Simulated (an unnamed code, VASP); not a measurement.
Timings for HfSiO4: PBE, HSE06 and more

The system is a periodic cell of composition HfSiO4. A run at the HSE06 level (24 atoms, 1×1×1 shifted k mesh) finished in 23 s in the unnamed code, on one NVIDIA H100 GPU and 2 threads of an AMD EPYC 7R13 (Zen 3).

Cell: 24 atoms, space group I4_1/amd, edges of 6.647, 6.647 and 6.015 Å, angles of 90°, 11.07 Å³ per atom. Single points with forces, run with the unnamed code. Settings: a 1×1×1 shifted k mesh; no spin polarisation.

Method  Basis                         Gap (eV)  Pressure (GPa)  Largest force (eV/Å)  Wall time  Hardware                                            Notes
PBE     PAW (an earlier set), 420 eV  5.66      –               0.092                 0.84 s     8 threads, AMD EPYC 9R45 (Zen 5)
r²SCAN  PAW (an earlier set), 500 eV  6.21      −6.3            0.277                 13 s       1 × NVIDIA H100 + 2 threads, AMD EPYC 7R13 (Zen 3)  also stress
HSE06   PAW (an earlier set), 420 eV  7.53      −6.5            0.365                 23 s       1 × NVIDIA H100 + 2 threads, AMD EPYC 7R13 (Zen 3)  also stress
PBE0    PAW (an earlier set), 420 eV  8.32      –               0.374                 6.6 s      8 threads, AMD EPYC 9R45 (Zen 5)

No ratio to PBE is drawn for r²SCAN, HSE06 or PBE0, since the runs differ in hardware or settings. The gap is 1.87 eV wider with HSE06 than with PBE.

Another cell: 24 atoms, edges of 6.647, 6.647 and 6.015 Å, angles of 90°, 11.07 Å³ per atom. Single points with forces and stress, computed with VASP 6.6.1. Settings: no spin polarisation.

Method  Basis                       k mesh         Pressure (GPa)  Largest force (eV/Å)  Hardware                      Notes
PBE     PAW (Hf_pv, O, Si), 600 eV  1×1×1          −1.0            0.572                 1 MPI rank, Intel Xeon
r²SCAN  PAW (Hf_pv, O, Si), 770 eV  1×1×1 shifted  −8.2            0.119                 1 MPI rank, AMD EPYC (Zen 5)  symmetry off; also fields on a grid
HSE06   PAW (Hf_pv, O, Si), 520 eV  1×1×1 shifted  −9.7            0.197                 1 MPI rank, AMD EPYC (Zen 5)  PRECFOCK = Fast; symmetry off

Each step of the HSE06 (VASP) run was launched with:
    mpirun -np 1 vasp_std > vasp.out

Times are wall-clock times, each measured once on a host shared with other jobs, which makes it rough. Other jobs may have used the GPU too. The unnamed code was a development build of December 2026, and later builds may differ in speed. Gaps are read on the k mesh, which can miss the band edges. The 1×1×1 mesh is coarse, and a denser one would cost more. The results hold for the settings shown, and need not be converged.
